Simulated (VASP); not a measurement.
# HgSi2S4 at 2 levels of theory: results, times and hardware

The system is a crystal of composition HgSi2S4. A run at the r²SCAN level (7 atoms, 6×6×6 k mesh) took 8.5 min in VASP, with 1 MPI rank on an AMD EPYC (Zen 5).

Starting cell: 7 atoms, space group I-4, edges of 5.427, 5.427 and 6.336 Å, angles of 64.6°, 64.6° and 90°, 21.21 Å³ per atom. Relaxation of the atoms, computed with VASP 6.6.1. Settings: plane waves to 450 eV with PAW (Hg, S, Si); a 5×5×5 k mesh; no spin polarisation. PBE took 19 min with 1 MPI rank on an Intel Xeon. Result: no gap.

Another cell: 7 atoms, space group I-4, edges of 5.360, 5.360 and 6.318 Å, angles of 64.9°, 64.9° and 90°, 20.74 Å³ per atom. Single point with forces and stress, computed with VASP 6.6.1. Settings: plane waves to 550 eV with PAW (Hg, S, Si); a 6×6×6 k mesh; no spin polarisation. r²SCAN took 8.5 min with 1 MPI rank on an AMD EPYC (Zen 5). Result: no gap, pressure 13.2 GPa, largest force 3.534 eV/Å.

The forces show that the atoms are well away from equilibrium. The time of r²SCAN includes a first step with PBE, which took 2.1 min.

Each step of the r²SCAN run was launched with `mpirun -np 1 vasp_std > vasp.out`.

Each time is the wall time of a single run on a shared host, where other jobs can slow it. The results hold for the settings shown, and need not be converged.
